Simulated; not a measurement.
# The cost of calculations on TiTa2Ru

The system is a crystal of composition TiTa2Ru. A relaxation of cell and atoms at the r²SCAN level (8 atoms, 8×8×8 k mesh) finished in 5.5 min, on 1 thread of an Intel Xeon Platinum 8488C (Sapphire Rapids). Every run below took under ten minutes.

Starting cell: 8 atoms, space group Cmmm, edges of 5.564 Å, angles of 106.3°, 111.1° and 111.1°, 16.54 Å³ per atom. Relaxation of cell and atoms, run with an electronic-structure code. Settings: plane waves to 500 eV with PAW; an 8×8×8 k mesh; no spin polarisation. r²SCAN took 5.5 min on 1 thread of an Intel Xeon Platinum 8488C (Sapphire Rapids). Result: relaxed volume 16.19 Å³/atom, no gap.

Starting cell: 8 atoms, space group Cmmm, edges of 5.523 Å, angles of 106.3°, 111.1° and 111.1°, 16.18 Å³ per atom. Relaxation of cell and atoms, run with an electronic-structure code. Settings: plane waves to 420 eV with PAW; an 8×8×8 k mesh; no spin polarisation. PBEsol took 4.8 min on 1 thread of an Arm Neoverse V1. Result: relaxed volume 15.86 Å³/atom, no gap.

The r²SCAN run was launched with `dft run input.yaml --threads 1 --pin off --max-ram 2560MiB --backend cpu --events-out ev --progress --plain --runs-dir out`.

Times are wall-clock times, each measured once on a host shared with other jobs, which makes it rough. The program was a development build of December 2026, and later builds may differ in speed. The results hold for the settings shown, and need not be converged.
